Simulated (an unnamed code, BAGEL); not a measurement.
# Timings for CH2BN3: HF and RPA@HSE06

CH2BN3 has 7 atoms, and is taken here with a charge of +1 and with spin multiplicity 2. A run at the RPA@HSE06/STO-3G level (27 basis functions) needed 1.9 s in the unnamed code, on 2 threads of an Arm Neoverse V2. Every run below took under ten seconds.

Neighbour distances include: N–N 1.71 Å, C–N 1.39 Å, B–N 1.37 to 1.45 Å, B–C 1.98 Å. Single point, run with the unnamed code. Settings: STO-3G (27 functions); unrestricted; density fitting. RPA@HSE06 (5 frozen orbitals) took 1.9 s on 2 threads of an Arm Neoverse V2. Result: energy −224.23194 hartree, correlation energy −0.46692 hartree.

Neighbour distances include: N–N 1.71 Å, C–N 1.39 Å, B–N 1.37 to 1.45 Å, B–C 1.98 Å. Single point, computed with BAGEL 1.2.2. Settings: cc-pVDZ (80 functions); unrestricted; density fitting with qzvpp-jkfit. HF took 5.7 s on 1 thread of an Arm Neoverse V1. Result: energy −226.65707 hartree.

The RPA@HSE06/STO-3G run was launched with `dft run in.yaml --threads 2 --pin off --events-out ev --progress --plain --max-ram 4352MiB`.

Times are wall-clock times, each measured once on a shared host, where other jobs can slow it. The times of the unnamed code are those of a development build of December 2026. Unless noted, its times include a search for a lower state from other starts. The results hold for the settings shown, and need not be converged.
